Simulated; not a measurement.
# What PBE and r²SCAN cost for Si2NH7S

Si2NH7S has 11 atoms, and is taken here as neutral and with spin multiplicity 1. A geometry optimisation at the r²SCAN-D4/def2-SVP level (103 basis functions) took 34 s, on 2 threads of an Intel Xeon 6975P-C (Granite Rapids). Every run below took under a minute.

Neighbour distances at the start include: Si–S 2.08 Å, Si–Si 2.69 Å, Si–N 1.66 to 1.67 Å, S–H 1.35 Å. Geometry optimisations, computed with an electronic-structure code. Settings: def2-SVP (103 functions).

| Method | Energy (hartree) | Dipole (D) | Wall time | Hardware |
| --- | --- | --- | --- | --- |
| PBE-D4 | −1035.30597 | 1.22 | 21 s | 4 threads, Arm Neoverse V2 |
| r²SCAN-D4 | −1035.74487 | 1.33 | 34 s | 2 threads, Intel Xeon 6975P-C (Granite Rapids) |

No cost ratio is given, since the runs differ in hardware and settings.

The r²SCAN-D4 run was launched with `dft run input.yaml --threads 2 --pin off --max-ram 3072MiB --backend cpu --events-out ev --progress --plain --runs-dir out`.

Times are wall-clock times, each measured once on a shared host, where other jobs can slow it. The program was a development build of December 2026, and later builds may differ in speed. Unless noted, its times include a search for a lower state from other starts. Results belong to these settings; their convergence is not shown here.
